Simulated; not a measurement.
# The cost of calculations on FePt2

FePt2 has 3 atoms, and is taken here with a charge of +1 and with spin multiplicity 2. A run at the PBE0-D4/def2-TZVP level (125 basis functions) needed 4.1 min, on 4 threads of an Arm Neoverse V1. Every run below took under five minutes.

Neighbour distances: Pt–Pt 2.50 Å, Fe–Pt 2.32 Å. Single points, run with an electronic-structure code. Settings: def2-TZVP (125 functions); unrestricted; core potential. Each run used 4 threads of an Arm Neoverse V1.

| Method | Energy (hartree) | Wall time | Notes |
| --- | --- | --- | --- |
| PBE-D4 | −1501.99528 | 9.5 s | no search from other starts; started from an earlier run |
| r²SCAN-D4 | −1502.21064 | 24 s | no search from other starts; started from an earlier run |
| PBE0-D4 | −1501.86737 | 4.1 min |  |

No ratio to PBE-D4 is drawn for r²SCAN-D4 or PBE0-D4, because of different settings or a start from an earlier run. ⟨S²⟩ of the unrestricted determinant reaches 2.78, against 0.75 for a pure spin state.

The PBE0-D4 run was launched with `dft run in.yaml --threads 4 --pin off --events-out ev --progress --plain --max-ram 3916MiB`.

Each time is the wall time of a single run on a host shared with other jobs, which makes it rough. The program was a development build of December 2026, and later builds may differ in speed. Unless noted, its times include a search for a lower state from other starts. Results belong to these settings; their convergence is not shown here.
